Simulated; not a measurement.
# What r²SCAN and HSE06 cost for MgZr32O64

The system is a supercell of composition MgZr32O64 with a charge of +1 per cell. A run at the HSE06 level (97 atoms, 1×1×1 shifted k mesh) took 67 s, on one NVIDIA GB200 GPU and 8 threads of an Arm Neoverse V2. Every run below took under five minutes.

Cell: 97 atoms, edges of 10.256, 10.423 and 10.590 Å, angles of 90°, 99.6° and 90°, 11.51 Å³ per atom. Single points with forces, populations and analysis of states, run with an electronic-structure code. Settings: a 1×1×1 shifted k mesh; spin-polarised; symmetry off. Each one ran with one NVIDIA GB200 GPU and 8 threads of an Arm Neoverse V2.
- r²SCAN (plane waves to 500 eV with PAW): 7.9 s; gap 0.34 eV, largest force 0.180 eV/Å, net moment 1.00 μB
- HSE06 (plane waves to 420 eV with PAW): 67 s; gap 0.87 eV, largest force 0.432 eV/Å, net moment 1.00 μB

No cost ratio is given, since the runs differ in settings.

The HSE06 run was launched with `dft run in.yaml --threads 8 --pin off --max-ram 118750MiB --runs-dir r --events-out ev --progress --plain --backend cuda --devices 0, --max-vram 170GiB`.

Each time is the wall time of a single run on a shared host, where other jobs can slow it. Other jobs may have used the GPU too. The times of the program are those of a development build of December 2026. With spin, its times can include a search for a lower state. Gaps lie between the cell's highest filled and lowest empty level on the k mesh. The results hold for the settings shown, and need not be converged.
